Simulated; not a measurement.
# How long does HSE06 take for BSi48C46?

The system is a supercell of composition BSi48C46. A run at the HSE06 level (95 atoms, 1×1×1 shifted k mesh) finished in 10 min, on 8 threads of an Arm Neoverse V1, building on an earlier run.

Cell: 95 atoms, edges of 10.718, 10.718 and 10.129 Å, angles of 90°, 90° and 120°, 10.61 Å³ per atom. Single points with forces, run with an electronic-structure code. Settings: spin-polarised; total moment held. Each run used 8 threads of an Arm Neoverse V1.
- PBE (plane waves to 420 eV with PAW (an earlier set); 2×2×2 shifted mesh; started from an earlier run; also populations, field gradients and analysis of states): 2.2 min; gap 0.41 eV, largest force 0.147 eV/Å, net moment 1.00 μB
- r²SCAN (plane waves to 500 eV with PAW (an earlier set); 1×1×1 shifted mesh): 64 s; gap 0.72 eV, largest force 0.160 eV/Å, net moment 1.00 μB
- HSE06 (plane waves to 420 eV with PAW (an earlier set); 1×1×1 shifted mesh; started from an earlier run; also populations, field gradients and analysis of states): 10 min; largest force 0.223 eV/Å

No ratio to PBE is drawn for r²SCAN or HSE06, since the runs differ in settings. At one k point in this cell, the results of HSE06 may be off.

The HSE06 run was launched with `dft run input.yaml --threads 8 --pin off --max-ram 19783MiB --backend cpu --events-out ev --progress --plain --runs-dir out`.

Times are wall-clock times, each measured once on a shared host, where other jobs can slow it. The program was a development build of December 2026, and later builds may differ in speed. With spin, its times can include a search for a lower state. Gaps lie between the cell's highest filled and lowest empty level on the k mesh. The results hold for the settings shown, and need not be converged.
